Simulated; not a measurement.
# The cost of calculations on GeSiH3OCl3

GeSiH3OCl3 (SMILES Cl[Si](Cl)(Cl)[O][GeH3]) has 9 atoms, and is taken here as neutral and with spin multiplicity 1. A run at the CCSD(T)/def2-SVP level (133 basis functions) needed 31 s, on 2 threads of an Arm Neoverse V2.

Neighbour distances: Ge–O 1.80 Å, Si–Cl 2.04 to 2.05 Å, Si–O 1.62 Å, Ge–H 1.53 to 1.54 Å. Single points, run with an electronic-structure code. Hardware for each run: 2 threads of an Arm Neoverse V2.

| Method | Basis | Energy (hartree) | Correlation energy (hartree) | HOMO–LUMO gap (eV) | Dipole (D) | Wall time | Notes |
| --- | --- | --- | --- | --- | --- | --- | --- |
| PBE0 | def2-SVPD (190 functions) | −3822.60901 | – | 8.49 | 2.75 | 12 s | also forces |
| MP2 | def2-TZVPP (289 functions) | −3820.90665 | −1.16888 | – | – | 15 s | 30 frozen orbitals |
| CCSD(T) | def2-SVP (133 functions) | −3819.75630 | −0.96686 | – | – | 31 s | 30 frozen orbitals |

No ratio to PBE0/def2-SVPD is drawn for MP2/def2-TZVPP or CCSD(T)/def2-SVP, since the runs differ in settings.

Another geometry was used too. Neighbour distances: Ge–O 1.77 Å, Si–Cl 2.00 to 2.01 Å, Si–O 1.61 Å, Ge–H 1.49 to 1.50 Å. Single point, run with an electronic-structure code. Settings: def2-SVP (133 functions); no search from other starts. r²SCAN-D4 took 3.0 s on 2 threads of an Arm Neoverse V2. Result: energy −3823.34643 hartree, HOMO–LUMO gap 7.31 eV.

The CCSD(T)/def2-SVP run was launched with `dft run input.yaml --threads 2 --pin off --max-ram 6090MiB --events-out events.jsonl --progress --plain --runs-dir runs`.

Times are wall-clock times, each measured once on a shared host, where other jobs can slow it. The times of the program are those of a development build of December 2026. Unless noted, its times include a search for a lower state from other starts. The results hold for the settings shown, and need not be converged.
